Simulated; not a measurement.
# How long does r²SCAN take for Hf7TiO16?

The system is a periodic cell of composition Hf7TiO16. A relaxation of cell and atoms at the r²SCAN level (24 atoms, 2×4×4 k mesh) took 4.7 min, on 8 threads of an AMD EPYC 7R43 (Zen 3). Every run below took under five minutes.

Starting cell: 24 atoms, space group P1, edges of 10.188, 5.151 and 5.276 Å, angles of 90°, 99.6° and 90°, 11.38 Å³ per atom. Relaxations of cell and atoms, computed with an electronic-structure code. Settings: a 2×4×4 k mesh; no spin polarisation.

| Method | Basis | Relaxed volume (Å³/atom) | Gap (eV) | Wall time | Hardware |
| --- | --- | --- | --- | --- | --- |
| PBE | PAW (an earlier set), 420 eV | 11.67 | 2.86 | 2.0 min | 8 threads, Intel Xeon 6975P-C (Granite Rapids) |
| PBEsol | PAW (an earlier set), 420 eV | 11.23 | 2.81 | 66 s | 8 threads, Intel Xeon 6975P-C (Granite Rapids) |
| r²SCAN | PAW (an earlier set), 500 eV | 11.36 | 3.24 | 4.7 min | 8 threads, AMD EPYC 7R43 (Zen 3) |

No ratio to PBE is drawn for r²SCAN, since the runs differ in hardware and settings.

The r²SCAN run was launched with `dft run input.yaml --threads 8 --pin off --max-ram 24576MiB --backend cpu --events-out ev --progress --plain --runs-dir out`.

Each time is the wall time of a single run on a shared host, where other jobs can slow it. The program was a development build of December 2026, and later builds may differ in speed. Gaps are read on the k mesh, which can miss the band edges. The results hold for the settings shown, and need not be converged.
